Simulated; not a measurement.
Timings for C3H6Al: r²SCAN and PBE0

C3H6Al (SMILES C=[CH][Al+][CH3]) has 10 atoms, and is taken here with a charge of +1 and with spin multiplicity 3, which need not be its ground state. A run at the PBE0/def2-TZVPD level (208 basis functions) took 17 s, on 1 thread of an Arm Neoverse V1. Every run below took under a minute.

Neighbour distances: Al–C 1.90 to 1.93 Å, C–C 1.35 Å, C–H 1.09 to 1.10 Å. Single point, computed with an electronic-structure code. Settings: def2-TZVPD (208 functions); unrestricted. PBE0 took 17 s on 1 thread of an Arm Neoverse V1. Result: energy −359.71427 hartree.

Another geometry was used too. Neighbour distances: Al–C 1.96 Å, C–C 1.34 Å, C–H 1.08 to 1.10 Å. Single point, run with an electronic-structure code. Settings: def2-SVP (90 functions); unrestricted; no search from other starts. r²SCAN-D4 took 4.8 s on 1 thread of an Arm Neoverse V1. Result: energy −359.66142 hartree.

The PBE0/def2-TZVPD run was launched with:
    dft run input.yaml --threads 1 --pin off --max-ram 2610MiB --events-out events.jsonl --progress --plain --runs-dir runs

Each time is the wall time of a single run on a shared host, where other jobs can slow it. The program was a development build of December 2026, and later builds may differ in speed. Unless noted, its times include a search for a lower state from other starts. The results hold for the settings shown, and need not be converged.
